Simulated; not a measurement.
How long does CCSD(T) take for Si5H4?

Si5H4 has 9 atoms, and is taken here as neutral and with spin multiplicity 1. A run at the CCSD(T)/def2-TZVPP level (266 basis functions) took 7.3 min, on 4 threads of an Arm Neoverse V2, building on an earlier run. Every run below took under ten minutes.

Neighbour distances: Si–Si 2.36 to 2.66 Å, Si–H 1.55 to 1.74 Å. Single points, computed with an electronic-structure code. Settings: no search from other starts; started from an earlier run. Each one ran with 4 threads of an Arm Neoverse V2.

Method      Basis                       Energy (hartree)  Correlation energy (hartree)  HOMO–LUMO gap (eV)  Dipole (D)  Wall time  Notes
PBE-D4      def2-TZVP (209 functions)   −1449.10592       –                             1.90                0.60        2.9 s      also forces
r²SCAN-D4   def2-TZVP (209 functions)   −1449.68324       –                             2.10                –           5.5 s
PBE0-D4     def2-TZVP (209 functions)   −1449.22139       –                             3.40                –           4.0 s
r²SCAN0-D4  def2-TZVP (209 functions)   −1449.65416       –                             3.51                –           7.0 s
ωB97M-V     def2-TZVP (209 functions)   −1449.69626       –                             6.92                –           12 s
CCSD(T)     def2-TZVPP (266 functions)  −1447.56136       −0.70971                      –                   –           7.3 min    25 frozen orbitals

No ratio to PBE-D4/def2-TZVP is drawn for the higher levels, since the runs differ in settings.

The CCSD(T)/def2-TZVPP run was launched with:
    dft run in.yaml --threads 4 --pin off --events-out ev --progress --plain --max-ram 4787MiB

Each time is the wall time of a single run on a shared host, where other jobs can slow it. The program was a development build of December 2026, and later builds may differ in speed. The results hold for the settings shown, and need not be converged.
